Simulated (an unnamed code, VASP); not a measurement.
# What r²SCAN cost for PTe

The system is a crystal of composition PTe. A run at the r²SCAN level (2 atoms, 5×5×5 k mesh) finished in 2.1 s in the unnamed code, on 1 thread of an Intel Xeon Platinum 8259CL (Cascade Lake).

Starting cell: 6 atoms, space group Pm-3m, edges of 5.432 Å, angles of 90°, 26.71 Å³ per atom. Relaxation of cell and atoms, computed with VASP 6.6.1. Settings: plane waves to 500 eV with PAW (P, Te); an 8×8×8 k mesh; no spin polarisation; PBE. Result: relaxed volume 26.53 Å³/atom, no gap.

Another cell: 2 atoms, space group Pm-3m, edges of 3.539 Å, angles of 90°, 22.17 Å³ per atom. Single point with forces and stress, computed with the unnamed code. Settings: plane waves to 500 eV with PAW; a 5×5×5 k mesh; no spin polarisation. r²SCAN took 2.1 s on 1 thread of an Intel Xeon Platinum 8259CL (Cascade Lake). Result: no gap, pressure −4.2 GPa.

The r²SCAN run was launched with `dft run input.yaml --threads 1 --pin off --max-ram 2560MiB --backend cpu --events-out ev --progress --plain --runs-dir out`.

Each time is the wall time of a single run on a shared host, where other jobs can slow it. The times of the unnamed code are those of a development build of December 2026. The results hold for the settings shown, and need not be converged.
